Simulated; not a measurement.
How long does CCSD(T) take for CH2BGe?

CH2BGe has 5 atoms, and is taken here as neutral and with spin multiplicity 2. A run at the CCSD(T)/def2-TZVPP level (138 basis functions) took 80 s, on 2 threads of an Arm Neoverse V2. Every run below took under five minutes.

Neighbour distances: Ge–C 1.75 Å, B–C 1.35 Å, Ge–H 1.53 Å. Single points, run with an electronic-structure code. Settings: def2-TZVPP (138 functions); unrestricted. Hardware for each run: 2 threads of an Arm Neoverse V2.

Method     Energy (hartree)  Correlation energy (hartree)  Wall time  Notes
PBE-D4     −2140.57605       –                             6.0 s
r²SCAN-D4  −2140.93412       –                             8.5 s
B3LYP-D4   −2141.03827       –                             5.5 s
PBE0-D4    −2140.63280       –                             4.5 s
ωB97M-V    −2140.82725       –                             16 s
CCSD(T)    −2139.42276       −0.50158                      80 s       11 frozen orbitals

No ratio to PBE-D4 is drawn for the higher levels, because of different settings or searches for a lower state. ⟨S²⟩ of the unrestricted determinant reaches 1.12, against 0.75 for a pure spin state.

The CCSD(T) run was launched with:
    dft run in.yaml --threads 2 --pin off --events-out ev --progress --plain --max-ram 4352MiB

Times are wall-clock times, each measured once on a shared host, where other jobs can slow it. The program was a development build of December 2026, and later builds may differ in speed. Unless noted, its times include a search for a lower state from other starts. Results belong to these settings; their convergence is not shown here.
